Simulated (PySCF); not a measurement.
Timings for C10H22O: ωB97X-D and PBE0

C10H22O (SMILES CC(C)CCOCCC(C)C) has 33 atoms, and is taken here as neutral and with spin multiplicity 1. An NMR calculation at the PBE0/pcSseg-1 level (297 basis functions) needed 40 s in PySCF, on 2 threads of an AMD EPYC 9R45 (Zen 5). Every run below took under a minute.

Neighbour distances: C–O 1.40 Å, C–C 1.51 to 1.53 Å, C–H 1.10 to 1.11 Å. NMR calculations, computed with PySCF 2.14.0 (with in-house routines). Settings: pcSseg-1 (297 functions); density fitting. Hardware for each run: 2 threads of an AMD EPYC 9R45 (Zen 5).

Method   Mean C shielding (ppm)  Mean H shielding (ppm)  HOMO–LUMO gap (eV)  Wall time  Notes
PBE0     147.7                   29.81                   8.59                40 s       also field gradients and fields on a grid
ωB97X-D  148.1                   29.94                   12.31               38 s

No cost ratio is given, since the runs differ in settings.

Times are wall-clock times, each measured once on a shared host, where other jobs can slow it. Results belong to these settings; their convergence is not shown here.
